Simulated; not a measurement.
# How long does PBE0 take for As2Se3?

As2Se3 has 5 atoms, and is taken here with a charge of −1 and with spin multiplicity 2. A run at the PBE0-D4/def2-TZVPD level (279 basis functions) finished in 38 s, on 4 threads of an Arm Neoverse V1.

Neighbour distances: Se–Se 2.39 Å, As–Se 2.40 to 2.45 Å, As–As 2.49 Å. Single points, run with an electronic-structure code. Settings: def2-TZVPD (279 functions); unrestricted; no search from other starts. Each one ran with 4 threads of an Arm Neoverse V1.

| Method | Energy (hartree) | Wall time | Notes |
| --- | --- | --- | --- |
| PBE-D4 | −11674.87885 | 16 s | started from an earlier run |
| r²SCAN-D4 | −11676.55167 | 31 s | started from an earlier run |
| PBE0-D4 | −11675.21454 | 38 s |  |

No ratio to PBE-D4 is drawn for r²SCAN-D4 or PBE0-D4, because of different settings or a start from an earlier run. The highest filled level lies above zero in at least one run, where the extra charge is then held only by the finite basis.

The PBE0-D4 run was launched with `dft run in.yaml --threads 4 --pin off --events-out ev --progress --plain --max-ram 4787MiB`.

Times are wall-clock times, each measured once on a host shared with other jobs, which makes it rough. The times of the program are those of a development build of December 2026. Results belong to these settings; their convergence is not shown here.
